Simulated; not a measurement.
# Mo16NS32O2: results and run times by method

The system is a slab of composition Mo16NS32O2. A run at the HSE06-D3(BJ) level (51 atoms, 1×1×1 k mesh) finished in 26 s, on one NVIDIA H100 GPU and 4 threads of an AMD EPYC 7R13 (Zen 3).

Cell: 51 atoms, edges of 12.640, 12.640 and 18.630 Å, angles of 90°, 90° and 120°. Single points, run with an electronic-structure code. Settings: a 1×1×1 k mesh; spin-polarised. Hardware for each run: one NVIDIA H100 GPU and 4 threads of an AMD EPYC 7R13 (Zen 3).

| Method | Basis | Gap (eV) | Largest force (eV/Å) | Net moment (μB) | Wall time | Notes |
| --- | --- | --- | --- | --- | --- | --- |
| PBE | PAW, 420 eV | 0.79 | 0.106 | 1.00 | 6.9 s | also forces |
| r²SCAN | PAW, 500 eV | 1.14 | 0.848 | 1.00 | 14 s | also forces |
| HSE06-D3(BJ) | PAW, 420 eV | – | – | 1.00 | 26 s |  |

No ratio to PBE is drawn for r²SCAN or HSE06-D3(BJ), since the runs differ in settings.

Times are wall-clock times, each measured once on a shared host, where other jobs can slow it. Other jobs may have used the GPU too. The program was a development build of December 2026, and later builds may differ in speed. Gaps lie between the cell's highest filled and lowest empty level on the k mesh. Results belong to these settings; their convergence is not shown here.
